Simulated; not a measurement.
# Timings for C2H6BN: r²SCAN and B3LYP

C2H6BN (SMILES B=CNC) has 10 atoms, and is taken here as neutral and with spin multiplicity 1. A geometry optimisation at the B3LYP-D4/6-31G level (48 basis functions) needed 28 s, on 1 thread of an Intel Xeon at 2.7 GHz. Every run below took under a minute.

Neighbour distances at the start include: C–N 1.42 to 1.44 Å, B–C 1.39 Å, N–H 1.01 Å, C–H 1.09 to 1.10 Å. Geometry optimisations, run with an electronic-structure code. Settings: 6-31G (48 functions).
- r²SCAN-D4: 25 s on 2 threads of an Arm Neoverse N1; energy −159.17791 hartree, dipole 1.25 D
- B3LYP-D4: 28 s on 1 thread of an Intel Xeon at 2.7 GHz; energy −159.30012 hartree, dipole 1.19 D

No cost ratio is given, since the runs differ in hardware and settings.

The B3LYP-D4 run was launched with `dft run input.yaml --threads 1 --pin off --max-ram 2048MiB --backend cpu --events-out ev --progress --plain --runs-dir out`.

Times are wall-clock times, each measured once on a shared host, where other jobs can slow it. The times of the program are those of a development build of December 2026. Unless noted, its times include a search for a lower state from other starts. Results belong to these settings; their convergence is not shown here.
